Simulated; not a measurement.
# What SVWN5 and ωB97X cost for WNH3S2O

WNH3S2O has 8 atoms, and is taken here with a charge of +1 and with spin multiplicity 2. A run at the ωB97X/def2-mTZVPP level (153 basis functions) took 2.4 min, on 4 threads of an Arm Neoverse V1. Every run below took under five minutes.

Neighbour distances include: W–S 2.13 Å, W–O 1.88 Å, W–N 1.92 Å, O–H 0.96 Å. Single points with forces, computed with an electronic-structure code. Settings: core potential. Hardware for each run: 4 threads of an Arm Neoverse V1.
- SVWN5 (def2-mTZVP, 132 functions; unrestricted): 4.5 s; energy −991.36466 hartree
- ωB97X (def2-mTZVPP, 153 functions; restricted open-shell): 2.4 min; energy −995.10189 hartree

No cost ratio is given, since the runs differ in settings.

The ωB97X/def2-mTZVPP run was launched with `dft run in.yaml --threads 4 --pin off --events-out ev --progress --plain --max-ram 10444MiB`.

Each time is the wall time of a single run on a host shared with other jobs, which makes it rough. The times of the program are those of a development build of December 2026. Unless noted, its times include a search for a lower state from other starts. Results belong to these settings; their convergence is not shown here.
